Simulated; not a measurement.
The cost of calculations on Cs2HgSe2

The system is a crystal of composition Cs2HgSe2. A run at the PBE0 level (10 atoms, 4×2×6 k mesh) needed 6.5 min, on 4 threads of an AMD EPYC 9R14 (Zen 4). Every run below took under ten minutes.

Starting cell: 10 atoms, space group Pbam, edges of 8.185, 10.330 and 4.711 Å, angles of 90°, 39.83 Å³ per atom. Relaxations of cell and atoms, computed with an electronic-structure code. Settings: a 4×4×6 k mesh; no spin polarisation. Hardware for each run: 4 threads of an AMD EPYC 9R14 (Zen 4).

Method  Basis                         Relaxed volume (Å³/atom)  Gap (eV)  Wall time
LDA     PAW (an earlier set), 420 eV  37.08                     1.90      78 s
PBE     PAW (an earlier set), 420 eV  43.66                     1.83      90 s
r²SCAN  PAW (an earlier set), 500 eV  41.72                     2.28      1.8 min

No ratio to PBE is drawn for r²SCAN, since the runs differ in settings.

Another cell: 10 atoms, space group Pbam, edges of 8.309, 10.456 and 4.802 Å, angles of 90°, 41.72 Å³ per atom. Single point with forces, stress, DOS, Bader charges, populations and fields on a grid, run with an electronic-structure code. Settings: plane waves to 420 eV with PAW (an earlier set); a 4×2×6 k mesh; no spin polarisation. PBE0 took 6.5 min on 4 threads of an AMD EPYC 9R14 (Zen 4). Result: gap 3.50 eV, pressure 0.2 GPa, largest force 0.068 eV/Å.

The PBE0 run was launched with:
    dft run input.yaml --threads 4 --pin off --max-ram 10240MiB --backend cpu --events-out ev --progress --plain --runs-dir out

Times are wall-clock times, each measured once on a shared host, where other jobs can slow it. The program was a development build of December 2026, and later builds may differ in speed. Gaps are read on the k mesh, which can miss the band edges. The results hold for the settings shown, and need not be converged.
